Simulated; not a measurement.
# C5H5BN2: results and run times by method

C5H5BN2 (SMILES Bc1[nH]ncc1C#C) has 13 atoms, and is taken here as neutral and with spin multiplicity 1. A run at the CCSD(T)/def2-SVP level (137 basis functions) took 77 s, on 2 threads of an Intel Xeon at 2.5 GHz (Skylake/Cascade Lake). Every run below took under five minutes.

Neighbour distances include: N–N 1.32 Å, C–N 1.34 to 1.38 Å, C–C 1.21 to 1.42 Å, B–C 1.52 Å. Single points, computed with an electronic-structure code. Each one ran with 2 threads of an Intel Xeon at 2.5 GHz (Skylake/Cascade Lake).

| Method | Basis | Energy (hartree) | Correlation energy (hartree) | Wall time | Notes |
| --- | --- | --- | --- | --- | --- |
| MP2 | def2-TZVPP (318 functions) | −327.12129 | −1.27215 | 42 s | 8 frozen orbitals |
| CCSD(T) | def2-SVP (137 functions) | −326.61751 | −1.13228 | 77 s | 8 frozen orbitals |

No cost ratio is given, since the runs differ in settings.

Another geometry was used too. Neighbour distances include: N–N 1.32 Å, C–N 1.32 to 1.36 Å, C–C 1.20 to 1.41 Å, B–C 1.52 Å. Single point, computed with an electronic-structure code. Settings: def2-SVP (137 functions); no search from other starts. r²SCAN-D4 took 9.3 s on 2 threads of an Intel Xeon at 2.5 GHz (Skylake/Cascade Lake). Result: energy −327.36065 hartree, HOMO–LUMO gap 3.31 eV.

The CCSD(T)/def2-SVP run was launched with `dft run input.yaml --threads 2 --pin off --max-ram 5220MiB --events-out events.jsonl --progress --plain --runs-dir runs`.

Times are wall-clock times, each measured once on a shared host, where other jobs can slow it. The program was a development build of December 2026, and later builds may differ in speed. Unless noted, its times include a search for a lower state from other starts. The results hold for the settings shown, and need not be converged.
